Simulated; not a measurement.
# HfGe2N4 at 4 levels of theory: results, times and hardware

The system is a slab of composition HfGe2N4. A run at the HSE06 level (7 atoms, 6×6×1 k mesh) finished in 2.7 min, on 4 threads of an Arm Neoverse V1. Every run below took under five minutes.

Cell: 7 atoms, edges of 3.139, 3.139 and 38.449 Å, angles of 90°, 90° and 120°. Single points with forces, stress and bands on a path, run with an electronic-structure code. Settings: no spin polarisation. Each one ran with 4 threads of an Arm Neoverse V1.
- PBE (plane waves to 420 eV with PAW; 12×12×1 mesh; also fields on a grid): 10 s; gap 1.37 eV, largest force 0.359 eV/Å
- r²SCAN (plane waves to 500 eV with PAW; 12×12×1 mesh; also fields on a grid): 16 s; gap 1.77 eV, largest force 0.003 eV/Å
- HSE06 (plane waves to 420 eV with PAW; 6×6×1 mesh): 2.7 min; gap 2.46 eV, largest force 0.134 eV/Å
- PBE0 (plane waves to 420 eV with PAW; 6×6×1 mesh; also fields on a grid): 2.7 min; gap 3.18 eV, largest force 0.150 eV/Å

No ratio to PBE is drawn for r²SCAN, HSE06 or PBE0, since the runs differ in settings.

Another structure of this composition, at the start: 7 atoms, edges of 3.165, 3.165 and 38.449 Å, angles of 90°, 90° and 120°. Relaxation of the atoms and part of the cell, run with an electronic-structure code. Settings: plane waves to 500 eV with PAW; a 12×12×1 k mesh; no spin polarisation. r²SCAN took 57 s on 4 threads of an Arm Neoverse V1. Result: gap 1.77 eV.

The HSE06 run was launched with `dft run input.yaml --threads 4 --pin off --max-ram 5529MiB --backend cpu --events-out ev --progress --plain --runs-dir out`.

Each time is the wall time of a single run on a shared host, where other jobs can slow it. The program was a development build of December 2026, and later builds may differ in speed. Gaps lie between the cell's highest filled and lowest empty level on the k mesh. The results hold for the settings shown, and need not be converged.
